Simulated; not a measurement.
# C2H6AlClO at 12 levels of theory: results, times and hardware

C2H6AlClO has 11 atoms, and is taken here as neutral and with spin multiplicity 1. A run at the CCSD(T)/def2-TZVPP level (261 basis functions) took 21 s, on 8 threads of an Intel Xeon 6975P-C (Granite Rapids). Every run below took under a minute.

Neighbour distances: Al–Cl 2.21 Å, C–O 1.21 Å, C–H 1.09 to 1.10 Å. No bond of normal length joins AlCl, CH4 and CH2O, which come within 2.41 Å. The geometry need not be a minimum. Single points, computed with an electronic-structure code. Each one ran with 8 threads of an Intel Xeon 6975P-C (Granite Rapids).

| Method | Basis | Energy (hartree) | Correlation energy (hartree) | HOMO–LUMO gap (eV) | Wall time | Notes |
| --- | --- | --- | --- | --- | --- | --- |
| BLYP-D4 | def2-TZVPP (261 functions) | −857.76472 | – | – | 0.90 s |  |
| PBE-D4 | def2-TZVPP (261 functions) | −857.28320 | – | – | 0.90 s |  |
| B97M-V | def2-TZVPP (261 functions) | −857.59393 | – | – | 2.4 s |  |
| r²SCAN-D4 | def2-TZVPP (261 functions) | −857.64245 | – | – | 1.2 s |  |
| HF | STO-3G (39 functions) | −845.74891 | – | – | 0.10 s |  |
| B3LYP-D4 | def2-TZVPP (261 functions) | −857.85676 | – | – | 1.0 s |  |
| PBE0-D4 | def2-TZVPP (261 functions) | −857.34978 | – | 3.69 | 1.1 s |  |
| ωB97M-V | def2-TZVPP (261 functions) | −857.68783 | – | – | 2.7 s |  |
| B2PLYP | def2-TZVPP (261 functions) | −857.42461 | – | – | 2.0 s | 13 frozen orbitals |
| MP2 | def2-QZVPP (491 functions) | −856.56909 | −0.90858 | – | 8.0 s | 13 frozen orbitals |
| RPA@PBE | def2-TZVPP (261 functions) | −856.98907 | −1.41195 | – | 2.8 s | 13 frozen orbitals |
| CCSD(T) | def2-TZVPP (261 functions) | −856.56608 | −0.93224 | – | 21 s | 13 frozen orbitals |

On like hardware and at like settings, B2PLYP/def2-TZVPP took about 0.81 times as long as B97M-V/def2-TZVPP, RPA@PBE/def2-TZVPP about 1.1 times and CCSD(T)/def2-TZVPP about 8.7 times. A ratio under one can come from fewer iterations or a quieter host. No ratio to B97M-V/def2-TZVPP is drawn for MP2/def2-QZVPP, since the runs differ in settings.

The CCSD(T)/def2-TZVPP run was launched with `dft run in.yaml --threads 8 --pin off --events-out ev --progress --plain --max-ram 19148MiB`.

Times are wall-clock times, each measured once on a shared host, where other jobs can slow it. The program was a development build of December 2026, and later builds may differ in speed. Unless noted, its times include a search for a lower state from other starts. The results hold for the settings shown, and need not be converged.
